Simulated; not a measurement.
# How long does CCSD(T) take for HfHO?

HfHO has 3 atoms, and is taken here as neutral and with spin multiplicity 6, which need not be its ground state. A run at the CCSD(T)/def2-QZVPP level (168 basis functions) finished in 2.3 min, on one NVIDIA H100 GPU and 2 threads of an AMD EPYC 7R13 (Zen 3). Every run below took under five minutes.

Neighbour distances: Hf–O 1.84 Å, Hf–H 1.95 Å. Single points, run with an electronic-structure code. Settings: unrestricted; core potential.

| Method | Basis | Energy (hartree) | Correlation energy (hartree) | Wall time | Hardware | Notes |
| --- | --- | --- | --- | --- | --- | --- |
| BLYP | def2-SVP (51 functions) | −123.42801 | – | 22 s | 1 thread, Arm Neoverse V1 |  |
| PBE | def2-SVP (51 functions) | −123.40093 | – | 21 s | 1 thread, Arm Neoverse V1 |  |
| r²SCAN | def2-SVP (51 functions) | −123.45060 | – | 43 s | 1 thread, Arm Neoverse V1 |  |
| HF | def2-SVP (51 functions) | −122.60807 | – | 3.3 s | 1 thread, Arm Neoverse V1 |  |
| B3LYP | def2-SVP (51 functions) | −123.47111 | – | 8.0 s | 1 thread, Arm Neoverse V1 |  |
| PBE0 | def2-SVP (51 functions) | −123.36470 | – | 8.0 s | 1 thread, Arm Neoverse V1 |  |
| ωB97M-V | def2-SVP (51 functions) | −123.33206 | – | 55 s | 1 thread, Arm Neoverse V1 |  |
| B2PLYP | def2-SVP (51 functions) | −123.20540 | – | 13 s | 1 thread, Arm Neoverse V1 | 5 frozen orbitals |
| MP2 | def2-SVP (51 functions) | −122.90905 | −0.30098 | 5.5 s | 1 thread, Arm Neoverse V1 | 1 frozen orbital; also forces |
| RPA@PBE | def2-SVP (51 functions) | −122.94294 | −0.37614 | 25 s | 1 thread, Arm Neoverse V1 | 5 frozen orbitals |
| CCSD(T) | def2-SVP (51 functions) | −122.81441 | −0.20633 | 75 s | 1 thread, Arm Neoverse V1 | 5 frozen orbitals |
| CCSD(T) | def2-QZVPP (168 functions) | −123.01962 | −0.28168 | 2.3 min | 1 × NVIDIA H100 + 2 threads, AMD EPYC 7R13 (Zen 3) | 5 frozen orbitals |
| CCSDT(Q) | def2-SVP (51 functions) | −122.81593 | −0.20786 | 3.0 min | 1 thread, Arm Neoverse V1 | 5 frozen orbitals |

No ratio to PBE/def2-SVP is drawn for the higher levels, because of different hardware or settings or searches for a lower state. CCSDT(Q)/def2-SVP lies 1.52 millihartree below CCSD(T)/def2-SVP.

The CCSD(T)/def2-QZVPP run was launched with `dft run in.yaml --threads 2 --pin off --events-out ev --progress --plain --max-ram 24576MiB --backend cuda --devices 0, --max-vram 18GiB`.

Each time is the wall time of a single run on a host shared with other jobs, which makes it rough. Other jobs may have used the GPU too. The times of the program are those of a development build of December 2026. Unless noted, its times include a search for a lower state from other starts. Results belong to these settings; their convergence is not shown here.
